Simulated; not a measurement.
# The cost of calculations on BrCl

BrCl has 2 atoms, and is taken here with a charge of +1 and with spin multiplicity 4, which need not be its ground state. A run at the CCSD(T)/def2-QZVPP level (159 basis functions) took 6.4 min, on 1 thread of an Arm Neoverse V1. Every run below took under ten minutes.

Neighbour distances: Br–Cl 2.50 Å. Single points, computed with an electronic-structure code. Settings: def2-QZVPP (159 functions). Each one ran with 1 thread of an Arm Neoverse V1.

| Method | Energy (hartree) | Correlation energy (hartree) | Wall time | Notes |
| --- | --- | --- | --- | --- |
| BLYP | −3034.00758 | – | 13 s | unrestricted |
| PBE | −3033.39597 | – | 12 s | unrestricted |
| B97M-V | −3033.36034 | – | 1.9 min | unrestricted |
| r²SCAN | −3033.90732 | – | 58 s | unrestricted |
| HF | −3031.55443 | – | 52 s | unrestricted |
| B3LYP | −3033.99479 | – | 39 s | unrestricted |
| PBE0 | −3033.49513 | – | 16 s | unrestricted |
| ωB97M-V | −3033.76671 | – | 60 s | unrestricted |
| B2PLYP | −3033.40240 | – | 31 s | 19 frozen orbitals; unrestricted |
| CCSD(T) | −3031.92445 | −0.38322 | 6.4 min | 19 frozen orbitals; restricted open-shell |

No ratio to PBE is drawn for the higher levels, because of different settings or searches for a lower state.

The CCSD(T) run was launched with `dft run in.yaml --threads 1 --pin off --events-out ev --progress --plain --max-ram 2393MiB`.

Times are wall-clock times, each measured once on a shared host, where other jobs can slow it. The program was a development build of December 2026, and later builds may differ in speed. Unless noted, its times include a search for a lower state from other starts. Results belong to these settings; their convergence is not shown here.
